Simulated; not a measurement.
# Si2HO2ClF: results and run times by method

Si2HO2ClF has 7 atoms, and is taken here as neutral and with spin multiplicity 2. A run at the CCSD(T)/def2-SVP level (101 basis functions) took 18 s, on 2 threads of an Intel Xeon Platinum 8488C (Sapphire Rapids). Every run below took under a minute.

Neighbour distances include: Si–Cl 2.03 Å, Si–Si 2.41 Å, Si–F 1.60 Å, Si–O 1.68 to 1.72 Å. Single points, run with an electronic-structure code. Settings: unrestricted. Each run used 2 threads of an Intel Xeon Platinum 8488C (Sapphire Rapids).

| Method | Basis | Energy (hartree) | Correlation energy (hartree) | Dipole (D) | Wall time | Notes |
| --- | --- | --- | --- | --- | --- | --- |
| PBE0 | def2-SVPD (152 functions) | −1289.14651 | – | 1.88 | 6.6 s | also forces |
| MP2 | def2-TZVPP (233 functions) | −1288.61693 | −1.10097 | – | 7.2 s | 18 frozen orbitals |
| CCSD(T) | def2-SVP (101 functions) | −1287.68760 | −0.88534 | – | 18 s | 18 frozen orbitals |

No ratio to PBE0/def2-SVPD is drawn for MP2/def2-TZVPP or CCSD(T)/def2-SVP, since the runs differ in settings.

Another geometry was used too. Neighbour distances include: Si–Cl 1.96 Å, Si–Si 2.41 Å, Si–F 1.59 Å, Si–O 1.65 to 1.70 Å. Single point, run with an electronic-structure code. Settings: def2-SVP (101 functions); unrestricted; no search from other starts. r²SCAN-D4 took 2.5 s on 2 threads of an Intel Xeon Platinum 8488C (Sapphire Rapids). Result: energy −1289.56784 hartree.

The CCSD(T)/def2-SVP run was launched with `dft run input.yaml --threads 2 --pin off --max-ram 4350MiB --events-out events.jsonl --progress --plain --runs-dir runs`.

Each time is the wall time of a single run on a shared host, where other jobs can slow it. The times of the program are those of a development build of December 2026. Unless noted, its times include a search for a lower state from other starts. Results belong to these settings; their convergence is not shown here.
